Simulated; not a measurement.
# CH7AlSe: results and run times by method

CH7AlSe has 10 atoms, and is taken here as neutral and with spin multiplicity 1. A run at the CCSD(T)/def2-TZVPP level (219 basis functions) needed 78 s, on 4 threads of an Arm Neoverse V1.

Neighbour distances include: Al–Se 2.68 Å, Al–C 1.97 Å, Se–H 1.47 Å, Al–H 1.60 Å. The geometry need not be a minimum. Single points, run with an electronic-structure code. Each run used 4 threads of an Arm Neoverse V1.

| Method | Basis | Energy (hartree) | Correlation energy (hartree) | HOMO–LUMO gap (eV) | Wall time | Notes |
| --- | --- | --- | --- | --- | --- | --- |
| BLYP-D4 | def2-TZVPP (219 functions) | −2686.32934 | – | – | 1.8 s |  |
| PBE-D4 | def2-TZVPP (219 functions) | −2685.75010 | – | – | 1.6 s |  |
| B97M-V | def2-TZVPP (219 functions) | −2685.82654 | – | – | 7.5 s |  |
| r²SCAN-D4 | def2-TZVPP (219 functions) | −2686.24767 | – | – | 3.6 s |  |
| HF | STO-3G (39 functions) | −2654.03141 | – | – | 0.15 s |  |
| B3LYP-D4 | def2-TZVPP (219 functions) | −2686.39462 | – | – | 2.1 s |  |
| PBE0-D4 | def2-TZVPP (219 functions) | −2685.86366 | – | 6.65 | 2.4 s |  |
| ωB97M-V | def2-TZVPP (219 functions) | −2686.11725 | – | – | 7.5 s |  |
| PBE-QIDH | def2-TZVPP (219 functions) | −2685.44932 | – | – | 4.5 s | 15 frozen orbitals |
| MP2 | def2-QZVPP (426 functions) | −2684.66441 | −0.88952 | – | 16 s | 15 frozen orbitals |
| RPA@PBE | def2-TZVPP (219 functions) | −2684.65287 | −0.97928 | – | 3.9 s | 15 frozen orbitals |
| CCSD(T) | def2-TZVPP (219 functions) | −2684.35094 | −0.63302 | – | 78 s | 15 frozen orbitals |

At the same numerical settings on the same kind of machine, PBE-QIDH/def2-TZVPP took about 2.8 times as long as PBE-D4/def2-TZVPP, RPA@PBE/def2-TZVPP about 2.4 times and CCSD(T)/def2-TZVPP about 48 times. No ratio to PBE-D4/def2-TZVPP is drawn for MP2/def2-QZVPP, since the runs differ in settings.

The CCSD(T)/def2-TZVPP run was launched with `dft run in.yaml --threads 4 --pin off --events-out ev --progress --plain --max-ram 9574MiB`.

Times are wall-clock times, each measured once on a host shared with other jobs, which makes it rough. The program was a development build of December 2026, and later builds may differ in speed. Unless noted, its times include a search for a lower state from other starts. Results belong to these settings; their convergence is not shown here.
